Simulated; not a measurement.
# How long does B3LYP take for CH4OZn?

CH4OZn has 7 atoms, and is taken here as neutral and with spin multiplicity 1. A geometry optimisation at the B3LYP/def2-SVP level (79 basis functions) took 45 s, on 1 thread of an Arm Neoverse V1. Every run below took under a minute.

Neighbour distances at the start include: Zn–C 1.90 Å, C–O 1.35 Å, Zn–H 1.47 to 1.83 Å, O–H 0.94 Å. Geometry optimisations, run with an electronic-structure code. Settings: def2-SVP (79 functions).
- PBE-D4: 17 s on 2 threads of an Arm Neoverse V1; energy −1894.32619 hartree, dipole 1.28 D
- r²SCAN-D4: 17 s on 2 threads of an Intel Xeon Platinum 8488C (Sapphire Rapids); energy −1894.65527 hartree, dipole 1.41 D
- B3LYP: 45 s on 1 thread of an Arm Neoverse V1; energy −1894.78654 hartree, dipole 1.39 D

No ratio to PBE-D4 is drawn for r²SCAN-D4 or B3LYP, since the runs differ in hardware and settings.

The B3LYP run was launched with `dft run input.yaml --threads 1 --pin off --max-ram 2048MiB --backend cpu --events-out ev --progress --plain --runs-dir out`.

Each time is the wall time of a single run on a host shared with other jobs, which makes it rough. The program was a development build of December 2026, and later builds may differ in speed. Unless noted, its times include a search for a lower state from other starts. Results belong to these settings; their convergence is not shown here.
